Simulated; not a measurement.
# The cost of calculations on MoB63N64

The system is a supercell of composition MoB63N64 with a charge of +1 per cell. A run at the HSE06 level (128 atoms, 1×1×1 shifted k mesh) finished in 22 s, on one NVIDIA GB200 GPU and 8 threads of an Arm Neoverse V2. Every run below took under a minute.

Cell: 128 atoms, edges of 10.199 Å, angles of 60°, 5.86 Å³ per atom. Single point with forces, populations and analysis of states, run with an electronic-structure code. Settings: plane waves to 420 eV with PAW; a 1×1×1 shifted k mesh; no spin polarisation; symmetry off. HSE06 took 22 s on one NVIDIA GB200 GPU and 8 threads of an Arm Neoverse V2. Result: gap 1.80 eV, largest force 0.265 eV/Å.

Starting cell: 128 atoms, edges of 10.199 Å, angles of 60°, 5.86 Å³ per atom. Its atoms' positions may differ from those above. Relaxation of the atoms, run with an electronic-structure code. Further output: populations. Settings: plane waves to 420 eV with PAW; a 1×1×1 shifted k mesh; no spin polarisation; symmetry off. PBEsol took 7.3 s on one NVIDIA GB200 GPU and 8 threads of an Arm Neoverse V2. Result: no gap.

The HSE06 run was launched with `dft run in.yaml --threads 8 --pin off --max-ram 118750MiB --runs-dir r --events-out ev --progress --plain --backend cuda --devices 0, --max-vram 170GiB`.

Times are wall-clock times, each measured once on a host shared with other jobs, which makes it rough. Other jobs may have used the GPU too. The times of the program are those of a development build of December 2026. Gaps lie between the cell's highest filled and lowest empty level on the k mesh. The 1×1×1 mesh is coarse, and a denser one would cost more. The results hold for the settings shown, and need not be converged.
